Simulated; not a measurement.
# How long does r²SCAN take for TiV2?

The system is a crystal of composition TiV2. A run at the r²SCAN level (6 atoms, 4×4×4 k mesh) finished in 5.0 min, on 1 thread of an Arm Neoverse N1. Every run below took under ten minutes.

Starting cell: 6 atoms, space group Cmmm, edges of 6.568, 6.568 and 4.341 Å, angles of 90°, 90° and 153.2°, 14.05 Å³ per atom. Relaxation of cell and atoms, run with an electronic-structure code. Settings: plane waves to 420 eV with PAW; a 12×12×8 k mesh; no spin polarisation. PBEsol took 4.3 min on 1 thread of an AMD EPYC 7R13 (Zen 3). Result: relaxed volume 14.04 Å³/atom, no gap.

Another cell: 6 atoms, space group Cmmm, edges of 7.015, 7.015 and 4.416 Å, angles of 90°, 90° and 144.1°, 21.26 Å³ per atom. Single point with forces, stress and populations, run with an electronic-structure code. Settings: plane waves to 500 eV with PAW; a 4×4×4 k mesh; spin-polarised. r²SCAN took 5.0 min on 1 thread of an Arm Neoverse N1. Result: no gap, pressure −17.6 GPa, largest force 0.382 eV/Å, net moment 8.84 μB.

The r²SCAN run was launched with `dft run input.yaml --threads 1 --pin off --max-ram 2560MiB --backend cpu --events-out ev --progress --plain --runs-dir out`.

Each time is the wall time of a single run on a shared host, where other jobs can slow it. The program was a development build of December 2026, and later builds may differ in speed. Some runs may not have reached the lowest state. The results hold for the settings shown, and need not be converged.
